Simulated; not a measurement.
# Timings for C3HF3N2S: r²SCAN, CCSD(T) and more

C3HF3N2S (SMILES FC(F)(F)c1ncns1) has 10 atoms, and is taken here as neutral and with spin multiplicity 1. A run at the CCSD(T)/def2-SVP level (135 basis functions) took 9.9 s, on 4 threads of an Intel Xeon 6975P-C (Granite Rapids).

Neighbour distances include: N–S 1.67 Å, C–S 1.74 Å, C–F 1.34 to 1.36 Å, C–N 1.31 to 1.37 Å. Single points, run with an electronic-structure code. Hardware for each run: 4 threads of an Intel Xeon 6975P-C (Granite Rapids).

| Method | Basis | Energy (hartree) | Correlation energy (hartree) | HOMO–LUMO gap (eV) | Dipole (D) | Wall time | Notes |
| --- | --- | --- | --- | --- | --- | --- | --- |
| PBE0 | def2-SVPD (204 functions) | −920.98125 | – | 6.35 | 1.07 | 2.8 s | also forces |
| MP2 | def2-TZVPP (304 functions) | −920.91448 | −1.77663 | – | – | 5.4 s | 13 frozen orbitals |
| CCSD(T) | def2-SVP (135 functions) | −919.82036 | −1.46178 | – | – | 9.9 s | 13 frozen orbitals |

No ratio to PBE0/def2-SVPD is drawn for MP2/def2-TZVPP or CCSD(T)/def2-SVP, since the runs differ in settings.

Another geometry was used too. Neighbour distances include: N–S 1.62 Å, C–S 1.74 Å, C–F 1.33 to 1.34 Å, C–N 1.30 to 1.34 Å. Single point, run with an electronic-structure code. Settings: def2-SVP (135 functions); no search from other starts. r²SCAN-D4 took 0.82 s on 4 threads of an Intel Xeon 6975P-C (Granite Rapids). Result: energy −921.34414 hartree.

The CCSD(T)/def2-SVP run was launched with `dft run input.yaml --threads 4 --pin off --max-ram 7830MiB --events-out events.jsonl --progress --plain --runs-dir runs`.

Each time is the wall time of a single run on a host shared with other jobs, which makes it rough. The program was a development build of December 2026, and later builds may differ in speed. Unless noted, its times include a search for a lower state from other starts. The results hold for the settings shown, and need not be converged.
